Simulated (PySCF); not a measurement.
# What LC-ωPBE and M06-2X cost for C4H8NO

C4H8NO (SMILES CCCC([NH])=O) has 14 atoms, and is taken here as neutral and with spin multiplicity 2. A run at the M06-2X/def2-TZVP level (234 basis functions) finished in 76 s in PySCF, on 1 thread of an Arm Neoverse V2. Every run below took under five minutes.

Neighbour distances include: C–O 1.23 Å, C–N 1.36 Å, C–C 1.50 to 1.53 Å, N–H 1.03 Å. Single points, run with PySCF 2.14.0 (with in-house routines). Settings: unrestricted; density fitting. Each run used 1 thread of an Arm Neoverse V2.
- LC-ωPBE (def2-SVPD, 187 functions): 37 s; energy −286.79051 hartree, dipole 1.78 D
- M06-2X (def2-TZVP, 234 functions): 76 s; energy −287.13302 hartree, dipole 1.73 D

No ratio is drawn from the two times, since the runs differ in settings.

Each time is the wall time of a single run on a host shared with other jobs, which makes it rough. Results belong to these settings; their convergence is not shown here.
